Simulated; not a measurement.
# AlSiNH3 at 3 levels of theory: results, times and hardware

AlSiNH3 (SMILES [AlH3-][N+]#[Si]) has 6 atoms, and is taken here as neutral and with spin multiplicity 2. A run at the PBE0/def2-TZVPD level (150 basis functions) needed 58 s, on 1 thread of an Intel Xeon Platinum 8488C (Sapphire Rapids).

Neighbour distances: Si–N 1.60 Å, Al–N 1.82 Å, Al–H 1.60 Å. Single points, computed with an electronic-structure code. Settings: unrestricted. Each run used 1 thread of an Arm Neoverse N1.

| Method | Basis | Energy (hartree) | Wall time | Notes |
| --- | --- | --- | --- | --- |
| r²SCAN-D4 | def2-SVP (65 functions) | −588.08055 | 8.4 s | no search from other starts |
| HF | STO-3G (26 functions) | −579.98228 | 2.9 s |  |

No cost ratio is given, since the runs differ in settings. ⟨S²⟩ of the unrestricted determinant reaches 1.12, against 0.75 for a pure spin state.

Another geometry was used too. Neighbour distances: Si–N 1.57 Å, Al–N 1.89 Å, Al–H 1.64 Å. Single point, run with an electronic-structure code. Settings: def2-TZVPD (150 functions); unrestricted. PBE0 took 58 s on 1 thread of an Intel Xeon Platinum 8488C (Sapphire Rapids). Result: energy −588.10224 hartree.

The PBE0/def2-TZVPD run was launched with `dft run input.yaml --threads 1 --pin off --max-ram 2610MiB --events-out events.jsonl --progress --plain --runs-dir runs`.

Times are wall-clock times, each measured once on a host shared with other jobs, which makes it rough. The times of the program are those of a development build of December 2026. Unless noted, its times include a search for a lower state from other starts. Results belong to these settings; their convergence is not shown here.
